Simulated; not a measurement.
# The cost of calculations on Mo19S36

The system is a supercell of composition Mo19S36. A run at the HSE06 level (55 atoms, 1×1×1 shifted k mesh) took 71 s, on one NVIDIA H100 GPU and 2 threads of an AMD EPYC 7R13 (Zen 3), building on an earlier run. Every run below took under five minutes.

Cell: 55 atoms, edges of 9.367, 9.367 and 12.083 Å, angles of 90°, 90° and 120°, 16.69 Å³ per atom. Single points with forces, computed with an electronic-structure code. Settings: a 1×1×1 shifted k mesh; spin-polarised; total moment held. Each run used one NVIDIA H100 GPU and 2 threads of an AMD EPYC 7R13 (Zen 3).

| Method | Basis | Gap (eV) | Largest force (eV/Å) | Net moment (μB) | Wall time | Notes |
| --- | --- | --- | --- | --- | --- | --- |
| PBE | PAW (an earlier set), 550 eV | 0.13 | 0.009 | 2.00 | 5.6 s |  |
| r²SCAN | PAW (an earlier set), 500 eV | 0.17 | 0.250 | 2.00 | 10 s |  |
| HSE06 | PAW (an earlier set), 420 eV | – | 0.588 | – | 71 s | started from an earlier run; also populations, field gradients and analysis of states |

No ratio to PBE is drawn for r²SCAN or HSE06, since the runs differ in settings. At one k point in this cell, the results of HSE06 may be off.

Times are wall-clock times, each measured once on a shared host, where other jobs can slow it. Other jobs may have used the GPU too. The times of the program are those of a development build of December 2026. With spin, its times can include a search for a lower state. Gaps lie between the cell's highest filled and lowest empty level on the k mesh. The 1×1×1 mesh is coarse, and a denser one would cost more. The results hold for the settings shown, and need not be converged.
